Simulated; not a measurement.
# How long does r²SCAN take for TiZn3?

The system is a crystal of composition TiZn3. A relaxation of cell and atoms at the r²SCAN level (8 atoms, 9×9×10 k mesh) took 1.7 min, on 4 threads of an Arm Neoverse V1.

Starting cell: 8 atoms, space group P6_3/mmc, edges of 5.624, 5.624 and 4.353 Å, angles of 90°, 90° and 120°, 14.90 Å³ per atom. Relaxations of cell and atoms, computed with an electronic-structure code. Settings: no spin polarisation.

| Method | Basis | k mesh | Relaxed volume (Å³/atom) | Gap (eV) | Wall time | Hardware |
| --- | --- | --- | --- | --- | --- | --- |
| PBE-D3(BJ) | PAW, 420 eV | 12×12×10 | 14.16 | none | 5.3 min | 1 thread, Arm Neoverse V1 |
| r²SCAN | PAW, 500 eV | 9×9×10 | 14.42 | none | 1.7 min | 4 threads, Arm Neoverse V1 |

No ratio is drawn from the two times, since the runs differ in hardware and settings.

The r²SCAN run was launched with `dft run input.yaml --threads 4 --pin off --max-ram 8192MiB --backend cpu --events-out ev --progress --plain --runs-dir out`.

Times are wall-clock times, each measured once on a host shared with other jobs, which makes it rough. The times of the program are those of a development build of December 2026. Results belong to these settings; their convergence is not shown here.
